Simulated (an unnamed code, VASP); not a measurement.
# ZnBr2: results and run times by method

The system is a crystal of composition ZnBr2. A run at the G₀W₀@LDA level (3 atoms, 4×4×2 k mesh) finished in 7.5 min in VASP, with 1 MPI rank on an Intel Xeon.

Cell: 3 atoms, space group C2/m, edges of 3.817, 3.817 and 7.066 Å, angles of 98.4°, 98.4° and 68.2°, 31.37 Å³ per atom. Single points, run with VASP 6.6.1. Settings: no spin polarisation.

| Method | Basis | k mesh | Gap (eV) | Pressure (GPa) | Largest force (eV/Å) | Wall time | Hardware | Notes |
| --- | --- | --- | --- | --- | --- | --- | --- | --- |
| PBE | PAW (Br, Zn), 520 eV | 6×6×4 | 3.14 | −0.2 | 0.087 | 31 s | 1 MPI rank, Intel Xeon 6975P-C (Granite Rapids) | also forces and stress |
| r²SCAN | PAW (Br, Zn), 550 eV | 6×6×4 | 3.76 | −1.5 | 0.075 | 3.3 min | 1 MPI rank, Intel Xeon | also forces, stress and fields on a grid |
| G₀W₀@LDA | PAW (Br_GW, Zn_GW), 500 eV | 4×4×2 | 4.85 | – | – | 7.5 min | 1 MPI rank, Intel Xeon | 93 bands; screening to 80 eV; PRECFOCK = Fast |
| G₀W₀@PBEsol | PAW (Br_GW, Zn_GW), 500 eV | 3×3×2 | 4.97 | – | – | 4.8 min | 1 MPI rank, AMD EPYC (Zen 5) | 53 bands; screening to 120 eV; PRECFOCK = Fast |

No ratio to PBE is drawn for r²SCAN, G₀W₀@LDA or G₀W₀@PBEsol, since the runs differ in hardware and settings. The 4.85 eV of G₀W₀@LDA is a quasiparticle gap; its starting point has 2.88 eV. The time of r²SCAN includes a first step with PBE, which took 50 s. Of the 4.8 min for G₀W₀@PBEsol, the GW step itself took 65 s.

The starting cell is the same as above. Relaxations of cell and atoms, run with the unnamed code. Settings: a 6×6×4 k mesh; no spin polarisation.

| Method | Basis | Relaxed volume (Å³/atom) | Gap (eV) | Hardware | Notes |
| --- | --- | --- | --- | --- | --- |
| PBE | PAW, 420 eV | 30.36 | 3.25 | 1 thread, AMD EPYC 7R43 (Zen 3) | also fields on a grid |
| r²SCAN | PAW, 500 eV | 26.53 | 3.80 | 1 thread, Arm Neoverse V2 |  |

Each step of the G₀W₀@LDA run was launched with `mpirun -np 1 vasp_std > vasp.out`.

Times are wall-clock times, each measured once on a host shared with other jobs, which makes it rough. Gaps are read on the k mesh, which can miss the band edges. Results belong to these settings; their convergence is not shown here.
